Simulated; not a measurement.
# What HF and r²SCAN cost for C2H5AlSn

C2H5AlSn has 9 atoms, and is taken here as neutral and with spin multiplicity 1. A run at the r²SCAN-D4/def2-SVP level (97 basis functions) took 3.9 s, on 2 threads of an Intel Xeon at 2.5 GHz (Skylake/Cascade Lake). Every run below took under ten seconds.

Neighbour distances include: Al–Sn 2.91 Å, Sn–C 2.30 Å, Al–C 2.13 Å, C–C 1.22 Å. Single points, run with an electronic-structure code. Hardware for each run: 2 threads of an Intel Xeon at 2.5 GHz (Skylake/Cascade Lake).
- r²SCAN-D4 (def2-SVP, 97 functions; no search from other starts; core potential): 3.9 s; energy −535.72113 hartree, HOMO–LUMO gap 3.64 eV
- HF (STO-3G, 51 functions): 1.6 s; energy −6279.89409 hartree

No ratio is drawn from the two times, since the runs differ in settings.

The r²SCAN-D4/def2-SVP run was launched with `dft run input.yaml --threads 2 --pin off --max-ram 4350MiB --events-out events.jsonl --progress --plain --runs-dir runs`.

Each time is the wall time of a single run on a host shared with other jobs, which makes it rough. The times of the program are those of a development build of December 2026. Unless noted, its times include a search for a lower state from other starts. The results hold for the settings shown, and need not be converged.
